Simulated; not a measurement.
# What LDA and r²SCAN cost for RuS2

The system is a crystal of composition RuS2. A run at the r²SCAN+U level (3 atoms, 6×6×6 k mesh) took 2.8 min, on 2 threads of an Arm Neoverse V2. Every run below took under five minutes.

Cell: 3 atoms, space group R-3m, edges of 5.873 Å, angles of 36°, 20.86 Å³ per atom. Single points with forces and stress, computed with an electronic-structure code. Settings: a 6×6×6 k mesh; spin-polarised. Each one ran with 2 threads of an Arm Neoverse V2.

| Method | Basis | Gap (eV) | Pressure (GPa) | Largest force (eV/Å) | Net moment (μB) | Wall time | Notes |
| --- | --- | --- | --- | --- | --- | --- | --- |
| LDA+U | PAW, 420 eV | none | −18.2 | 1.684 | 1.21 | 4.6 s | U = 1 eV on Ru; also populations |
| r²SCAN+U | PAW, 500 eV | none | −8.2 | 0.935 | 2.00 | 2.8 min | U = 2 eV on Ru; also fields on a grid |

No cost ratio is given, since the runs differ in settings. The forces show that the atoms are well away from equilibrium.

The r²SCAN+U run was launched with `dft run input.yaml --threads 2 --pin off --max-ram 5632MiB --backend cpu --events-out ev --progress --plain --runs-dir out`.

Times are wall-clock times, each measured once on a host shared with other jobs, which makes it rough. The program was a development build of December 2026, and later builds may differ in speed. With spin, its times can include a search for a lower state. Some runs may not have reached the lowest state. The results hold for the settings shown, and need not be converged.
